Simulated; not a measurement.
# The cost of calculations on CH3AsO2

CH3AsO2 (SMILES O=C=O.[AsH3]) has 7 atoms, and is taken here as neutral and with spin multiplicity 1. A run at the CCSD(T)/def2-TZVPPD level (222 basis functions) needed 1.9 min, on 4 threads of an Arm Neoverse V2. Every run below took under five minutes.

Neighbour distances: C–O 1.16 Å, As–H 1.52 Å. No bond of normal length joins CO2 and AsH3, which come within 3.62 Å. Single points, run with an electronic-structure code. Hardware for each run: 4 threads of an Arm Neoverse V2.

| Method | Basis | Energy (hartree) | Correlation energy (hartree) | HOMO–LUMO gap (eV) | Wall time | Notes |
| --- | --- | --- | --- | --- | --- | --- |
| BLYP-D4 | def2-TZVPPD (222 functions) | −2426.36644 | – | – | 1.8 s |  |
| PBE-D4 | def2-TZVPPD (222 functions) | −2425.80213 | – | – | 1.6 s |  |
| B97M-V | def2-TZVPPD (222 functions) | −2425.88077 | – | – | 6.0 s |  |
| r²SCAN-D4 | def2-TZVPPD (222 functions) | −2426.23306 | – | – | 2.8 s |  |
| HF | STO-3G (36 functions) | −2396.07349 | – | – | 0.10 s |  |
| B3LYP-D4 | def2-TZVPPD (222 functions) | −2426.38849 | – | – | 2.3 s |  |
| HSE06-D4 | def2-TZVPPD (222 functions) | −2425.85050 | – | – | 2.2 s |  |
| PBE0-D4 | def2-TZVPPD (222 functions) | −2425.85770 | – | 7.75 | 2.2 s |  |
| B2PLYP | def2-TZVPPD (222 functions) | −2425.83890 | – | – | 4.2 s | 12 frozen orbitals |
| MP2 | def2-QZVPPD (389 functions) | −2424.91903 | −1.21704 | – | 13 s | 12 frozen orbitals |
| CCSD(T) | def2-TZVPPD (222 functions) | −2424.58790 | −0.93864 | – | 1.9 min | 12 frozen orbitals |

With matching settings and hardware, PBE0-D4/def2-TZVPPD took about 1.4 times as long as PBE-D4/def2-TZVPPD, B2PLYP/def2-TZVPPD about 2.6 times and CCSD(T)/def2-TZVPPD about 72 times. No ratio to PBE-D4/def2-TZVPPD is drawn for MP2/def2-QZVPPD, since the runs differ in settings.

The CCSD(T)/def2-TZVPPD run was launched with `dft run in.yaml --threads 4 --pin off --events-out ev --progress --plain --max-ram 9574MiB`.

Each time is the wall time of a single run on a host shared with other jobs, which makes it rough. The program was a development build of December 2026, and later builds may differ in speed. Unless noted, its times include a search for a lower state from other starts. Results belong to these settings; their convergence is not shown here.
